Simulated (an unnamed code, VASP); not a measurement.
# Timings for SnGe2: PBE, HSE06 and more

The system is a crystal of composition SnGe2. A run at the HSE06 level (6 atoms, 6×6×2 k mesh) took 2.0 min in the unnamed code, on 4 threads of an AMD EPYC 9B14 (Zen 4).

Cell: 6 atoms, space group P3m1, edges of 4.241, 4.241 and 10.347 Å, angles of 90°, 90° and 120°, 26.86 Å³ per atom. Single points with forces, stress and bands on a path, run with the unnamed code. Settings: no spin polarisation. Each run used 4 threads of an AMD EPYC 9B14 (Zen 4).

| Method | Basis | k mesh | Gap (eV) | Pressure (GPa) | Largest force (eV/Å) | Wall time | Notes |
| --- | --- | --- | --- | --- | --- | --- | --- |
| PBE | PAW, 420 eV | 12×12×4 | none | 2.3 | 0.053 | 13 s |  |
| r²SCAN | PAW, 500 eV | 12×12×4 | none | −0.1 | 0.105 | 18 s |  |
| HSE06 | PAW, 420 eV | 6×6×2 | none | 0.1 | 0.034 | 2.0 min | also fields on a grid |

No ratio to PBE is drawn for r²SCAN or HSE06, since the runs differ in settings.

Starting cell: 6 atoms, space group P3m1, edges of 4.302, 4.302 and 10.489 Å, angles of 90°, 90° and 120°, 28.02 Å³ per atom. Relaxation of cell and atoms, computed with VASP 6.6.1. Settings: plane waves to 550 eV with PAW (Ge_d, Sn_d); a 6×6×2 k mesh; no spin polarisation; r²SCAN with 1 MPI rank on an Intel Xeon. Result: relaxed volume 26.87 Å³/atom, no gap.

r²SCAN includes a first relaxation with PBE.

The HSE06 run was launched with `dft run input.yaml --threads 4 --pin off --max-ram 6451MiB --backend cpu --events-out ev --progress --plain --runs-dir out`.

Each time is the wall time of a single run on a shared host, where other jobs can slow it. The times of the unnamed code are those of a development build of December 2026. Results belong to these settings; their convergence is not shown here.
